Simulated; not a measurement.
What HF and r²SCAN cost for BSiHOF2

BSiHOF2 has 6 atoms, and is taken here as neutral and with spin multiplicity 1. A run at the r²SCAN-D4/def2-SVP level (79 basis functions) finished in 1.2 s, on 1 thread of an Intel Xeon 6975P-C (Granite Rapids). Every run below took under ten seconds.

Neighbour distances: Si–F 1.63 Å, B–O 1.19 Å, B–H 1.14 Å. No bond of normal length joins BHO and SiF2, which come within 2.41 Å. Single points, computed with an electronic-structure code. Each run used 1 thread of an Intel Xeon 6975P-C (Granite Rapids).

Method     Basis                    Energy (hartree)  HOMO–LUMO gap (eV)  Wall time  Notes
r²SCAN-D4  def2-SVP (79 functions)  −589.47899        4.67                1.2 s      no search from other starts
HF         STO-3G (30 functions)    −580.52660        –                   0.18 s

No cost ratio is given, since the runs differ in settings.

The r²SCAN-D4/def2-SVP run was launched with:
    dft run input.yaml --threads 1 --pin off --max-ram 2610MiB --events-out events.jsonl --progress --plain --runs-dir runs

Times are wall-clock times, each measured once on a shared host, where other jobs can slow it. The program was a development build of December 2026, and later builds may differ in speed. Unless noted, its times include a search for a lower state from other starts. Results belong to these settings; their convergence is not shown here.
